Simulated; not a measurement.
# What r²SCAN and CCSD(T) cost for Si3H8S2

Si3H8S2 (SMILES [SiH3][SiH2][SiH](S)S) has 13 atoms, and is taken here as neutral and with spin multiplicity 1. A run at the CCSD(T)/def2-SVP level (130 basis functions) took 7.5 s, on 2 threads of an Intel Xeon 6975P-C (Granite Rapids). Every run below took under ten seconds.

Neighbour distances: Si–S 2.16 Å, Si–Si 2.34 to 2.35 Å, S–H 1.35 Å, Si–H 1.49 to 1.50 Å. Single points, run with an electronic-structure code. Each one ran with 2 threads of an Intel Xeon 6975P-C (Granite Rapids).

| Method | Basis | Energy (hartree) | Correlation energy (hartree) | Wall time | Notes |
| --- | --- | --- | --- | --- | --- |
| MP2 | def2-TZVPP (322 functions) | −1667.36624 | −0.73353 | 8.7 s | 25 frozen orbitals |
| CCSD(T) | def2-SVP (130 functions) | −1666.71772 | −0.67184 | 7.5 s | 25 frozen orbitals |

No ratio is drawn from the two times, since the runs differ in settings.

Another geometry was used too. Neighbour distances: Si–S 2.17 to 2.18 Å, Si–Si 2.32 to 2.33 Å, S–H 1.32 Å, Si–H 1.46 to 1.47 Å. Single point, run with an electronic-structure code. Settings: def2-SVP (130 functions); no search from other starts. r²SCAN-D4 took 1.6 s on 2 threads of an Intel Xeon 6975P-C (Granite Rapids). Result: energy −1669.06593 hartree, HOMO–LUMO gap 4.69 eV.

The CCSD(T)/def2-SVP run was launched with `dft run input.yaml --threads 2 --pin off --max-ram 5220MiB --events-out events.jsonl --progress --plain --runs-dir runs`.

Each time is the wall time of a single run on a shared host, where other jobs can slow it. The times of the program are those of a development build of December 2026. Unless noted, its times include a search for a lower state from other starts. Results belong to these settings; their convergence is not shown here.
